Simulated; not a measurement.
# What PBE and r²SCAN cost for Rb3AlF6

The system is a crystal of composition Rb3AlF6. A relaxation of cell and atoms at the r²SCAN level (10 atoms, 6×6×6 k mesh) needed 2.4 min, on 1 thread of an Arm Neoverse N1. Every run below took under five minutes.

Starting cell: 10 atoms, space group Fm-3m, edges of 6.363 Å, angles of 60°, 18.21 Å³ per atom. Relaxations of cell and atoms, run with an electronic-structure code. Settings: a 6×6×6 k mesh; no spin polarisation.

| Method | Basis | Relaxed volume (Å³/atom) | Gap (eV) | Wall time | Hardware |
| --- | --- | --- | --- | --- | --- |
| PBE | PAW, 420 eV | 18.37 | 6.12 | 28 s | 1 thread, Intel Xeon Platinum 8375C (Ice Lake) |
| r²SCAN | PAW, 500 eV | 17.41 | 7.22 | 2.4 min | 1 thread, Arm Neoverse N1 |

No cost ratio is given, since the runs differ in hardware and settings.

The r²SCAN run was launched with `dft run input.yaml --threads 1 --pin off --max-ram 2560MiB --backend cpu --events-out ev --progress --plain --runs-dir out`.

Times are wall-clock times, each measured once on a shared host, where other jobs can slow it. The program was a development build of December 2026, and later builds may differ in speed. Gaps are read on the k mesh, which can miss the band edges. Results belong to these settings; their convergence is not shown here.
